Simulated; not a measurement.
The cost of calculations on CH6GaNSSi

CH6GaNSSi (SMILES [GaH2][N]1CS[SiH2]1) has 11 atoms, and is taken here as neutral and with spin multiplicity 1. A run at the CCSD(T)/def2-TZVPP level (278 basis functions) needed 5.7 min, on 4 threads of an Arm Neoverse V1. Every run below took under ten minutes.

Neighbour distances include: Ga–N 1.83 Å, Si–S 2.13 Å, C–S 1.85 Å, Si–N 1.73 Å. Single points, run with an electronic-structure code. Each one ran with 4 threads of an Arm Neoverse V1.

Method      Basis                       Energy (hartree)  Correlation energy (hartree)  HOMO–LUMO gap (eV)  Dipole (D)  Wall time  Notes
BLYP-D4     def2-TZVPP (278 functions)  −2709.13688       –                             3.45                –           3.2 s
revPBE-D4   def2-TZVPP (278 functions)  −2708.82103       –                             3.59                –           3.1 s
B97M-V      def2-TZVPP (278 functions)  −2708.54618       –                             3.91                –           16 s
r²SCAN-D4   def2-TZVPP (278 functions)  −2708.97790       –                             4.02                1.56        8.0 s      also forces
HSE06-D4    def2-TZVPP (278 functions)  −2708.45681       –                             4.69                –           6.0 s
PBE0-D4     def2-TZVPP (278 functions)  −2708.47723       –                             5.45                –           5.5 s
r²SCANh-D4  def2-TZVPP (278 functions)  −2708.95940       –                             4.72                –           9.0 s
B2PLYP      def2-TZVPP (278 functions)  −2708.40005       –                             –                   –           9.5 s      21 frozen orbitals
MP2         def2-QZVPP (523 functions)  −2706.87486       −1.19546                      –                   –           42 s       21 frozen orbitals
RPA@PBE     def2-TZVPP (278 functions)  −2707.01556       −1.48577                      –                   –           8.0 s      21 frozen orbitals
CCSD(T)     def2-TZVPP (278 functions)  −2706.59444       −0.98066                      –                   –           5.7 min    21 frozen orbitals

At the same numerical settings on the same kind of machine, B2PLYP/def2-TZVPP took about 3.0 times as long as BLYP-D4/def2-TZVPP, RPA@PBE/def2-TZVPP about 2.5 times and CCSD(T)/def2-TZVPP about 110 times. No ratio to BLYP-D4/def2-TZVPP is drawn for r²SCAN-D4/def2-TZVPP or MP2/def2-QZVPP, since the runs differ in settings.

The CCSD(T)/def2-TZVPP run was launched with:
    dft run in.yaml --threads 4 --pin off --events-out ev --progress --plain --max-ram 10444MiB

Times are wall-clock times, each measured once on a host shared with other jobs, which makes it rough. The program was a development build of December 2026, and later builds may differ in speed. Unless noted, its times include a search for a lower state from other starts. The results hold for the settings shown, and need not be converged.
